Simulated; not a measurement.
# How long does r²SCAN take for C4H11NOSi?

C4H11NOSi (SMILES NC1COC([SiH3])C1) has 18 atoms, and is taken here as neutral and with spin multiplicity 1. A run at the r²SCAN-D4/def2-SVP level (157 basis functions) took 6.6 s, on 2 threads of an Intel Xeon at 2.5 GHz (Skylake/Cascade Lake). Every run below took under ten seconds.

Neighbour distances include: Si–C 1.91 Å, C–O 1.41 to 1.43 Å, C–N 1.45 Å, C–C 1.54 Å. Single points, run with an electronic-structure code. Each run used 2 threads of an Intel Xeon at 2.5 GHz (Skylake/Cascade Lake).

| Method | Basis | Energy (hartree) | HOMO–LUMO gap (eV) | Wall time | Notes |
| --- | --- | --- | --- | --- | --- |
| r²SCAN-D4 | def2-SVP (157 functions) | −577.98577 | 5.88 | 6.6 s | no search from other starts |
| HF | STO-3G (50 functions) | −569.23529 | – | 1.2 s |  |

No cost ratio is given, since the runs differ in settings.

The r²SCAN-D4/def2-SVP run was launched with `dft run input.yaml --threads 2 --pin off --max-ram 5220MiB --events-out events.jsonl --progress --plain --runs-dir runs`.

Each time is the wall time of a single run on a host shared with other jobs, which makes it rough. The program was a development build of December 2026, and later builds may differ in speed. Unless noted, its times include a search for a lower state from other starts. Results belong to these settings; their convergence is not shown here.
